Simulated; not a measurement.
# The cost of calculations on C10H10ClFHf

C10H10ClFHf (SMILES [F][Hf]12345678([Cl])([CH]9[CH]1[CH]2[CH]3[CH]94)[CH]1[CH]5[CH]6[CH]7[CH]18) has 23 atoms, and is taken here as neutral and with spin multiplicity 1. A run at the CCSD(T)/def2-TZVPP level (579 basis functions) finished in 76 s, on one NVIDIA H100 GPU and 11 threads of an AMD EPYC 7R13 (Zen 3). Every run below took under five minutes.

Neighbour distances include: Hf–Cl 2.42 Å, Hf–F 1.93 Å, Hf–C 2.50 to 2.54 Å, C–C 1.40 to 1.42 Å. Single points, computed with an electronic-structure code. Settings: core potential. Hardware for each run: one NVIDIA H100 GPU and 11 threads of an AMD EPYC 7R13 (Zen 3).

| Method | Basis | Energy (hartree) | Correlation energy (hartree) | HOMO–LUMO gap (eV) | Dipole (D) | Wall time | Notes |
| --- | --- | --- | --- | --- | --- | --- | --- |
| LDA | def2-TZVPP (579 functions) | −989.79234 | – | 3.90 | – | 4.3 s |  |
| BLYP-D4 | def2-TZVPP (579 functions) | −995.39580 | – | 3.95 | – | 3.8 s |  |
| B97M-V | def2-TZVPP (579 functions) | −995.46871 | – | 4.43 | – | 8.0 s |  |
| r²SCAN-D4 | def2-TZVPP (579 functions) | −995.31979 | – | 4.36 | 3.73 | 6.0 s | also forces |
| BHLYP-D4 | def2-TZVPP (579 functions) | −995.21838 | – | 7.76 | – | 3.1 s |  |
| HSE06-D4 | def2-TZVPP (579 functions) | −994.84226 | – | 5.14 | – | 3.8 s |  |
| PBE0-D4 | def2-TZVPP (579 functions) | −994.87934 | – | 5.90 | – | 3.5 s |  |
| PBE-QIDH | def2-TZVPP (579 functions) | −994.63863 | – | – | – | 5.5 s | 16 frozen orbitals |
| MP2 | def2-QZVPP (1078 functions) | −993.96617 | −2.60581 | – | – | 8.0 s | 16 frozen orbitals |
| RPA@PBE | def2-TZVPP (579 functions) | −994.91202 | −3.71957 | – | – | 9.5 s | 16 frozen orbitals |
| CCSD(T) | def2-TZVPP (579 functions) | −993.88722 | −2.55991 | – | – | 76 s | 16 frozen orbitals |

No ratio to LDA/def2-TZVPP is drawn for the higher levels, because of different settings or a GPU on a shared host.

The CCSD(T)/def2-TZVPP run was launched with `dft run in.yaml --threads 11 --pin off --events-out ev --progress --plain --max-ram 174080MiB --backend cuda --devices 0, --max-vram 75GiB`.

Times are wall-clock times, each measured once on a shared host, where other jobs can slow it. The times of the program are those of a development build of December 2026. Unless noted, its times include a search for a lower state from other starts. The results hold for the settings shown, and need not be converged.
